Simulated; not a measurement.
# What PBE and r²SCAN cost for ScGa63As64

The system is a supercell of composition ScGa63As64 with a charge of +1 per cell. A run at the r²SCAN level (128 atoms, 2×2×2 shifted k mesh) finished in 80 s, on one NVIDIA H100 GPU and 4 threads of an AMD EPYC 7R13 (Zen 3). Every run below took under five minutes.

Cell: 128 atoms, edges of 16.023 Å, angles of 60°, 22.72 Å³ per atom. Single points with forces, computed with an electronic-structure code. Settings: spin-polarised; total moment held. Each run used one NVIDIA H100 GPU and 4 threads of an AMD EPYC 7R13 (Zen 3).

| Method | Basis | k mesh | Gap (eV) | Largest force (eV/Å) | Net moment (μB) | Wall time | Notes |
| --- | --- | --- | --- | --- | --- | --- | --- |
| PBE | PAW (an earlier set), 420 eV | 1×1×1 | 0.01 | 0.102 | 1.00 | 6.5 s | started from an earlier run |
| r²SCAN | PAW (an earlier set), 500 eV | 2×2×2 shifted | none | 0.153 | 1.00 | 80 s |  |

No cost ratio is given, since the runs differ in settings.

Times are wall-clock times, each measured once on a host shared with other jobs, which makes it rough. Other jobs may have used the GPU too. The program was a development build of December 2026, and later builds may differ in speed. With spin, its times can include a search for a lower state. Gaps lie between the cell's highest filled and lowest empty level on the k mesh. Results belong to these settings; their convergence is not shown here.
